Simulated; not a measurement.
# LiAgI2 at 3 levels of theory: results, times and hardware

The system is a crystal of composition LiAgI2. A run at the HSE06 level (4 atoms, 4×4×4 k mesh) finished in 43 s, on 4 threads of an Arm Neoverse N1. Every run below took under a minute.

Cell: 4 atoms, space group R-3m, edges of 7.432 Å, angles of 33.8°, 28.24 Å³ per atom. Single points with forces and stress, computed with an electronic-structure code. Settings: no spin polarisation.
- PBE (plane waves to 420 eV with PAW; 6×6×6 mesh; also fields on a grid): 4.4 s on 4 threads of an Arm Neoverse N1; gap 2.26 eV, pressure 0.3 GPa, largest force 0.035 eV/Å
- r²SCAN (plane waves to 500 eV with PAW; 6×6×6 mesh): 11 s on 2 threads of an Arm Neoverse V1; gap 2.80 eV, pressure 0.0 GPa, largest force 0.001 eV/Å
- HSE06 (plane waves to 420 eV with PAW; 4×4×4 mesh): 43 s on 4 threads of an Arm Neoverse N1; gap 3.39 eV, pressure 0.1 GPa, largest force 0.068 eV/Å

No ratio to PBE is drawn for r²SCAN or HSE06, since the runs differ in hardware or settings.

Starting cell: 4 atoms, space group R-3m, edges of 7.441 Å, angles of 33.9°, 28.52 Å³ per atom. Relaxation of cell and atoms, computed with an electronic-structure code. Settings: plane waves to 500 eV with PAW; a 6×6×6 k mesh; no spin polarisation. r²SCAN took 35 s on 2 threads of an Intel Xeon Platinum 8259CL (Cascade Lake). Result: relaxed volume 28.24 Å³/atom, gap 2.80 eV.

The HSE06 run was launched with `dft run input.yaml --threads 4 --pin off --max-ram 3686MiB --backend cpu --events-out ev --progress --plain --runs-dir out`.

Each time is the wall time of a single run on a shared host, where other jobs can slow it. The times of the program are those of a development build of December 2026. Gaps are read on the k mesh, which can miss the band edges. The results hold for the settings shown, and need not be converged.
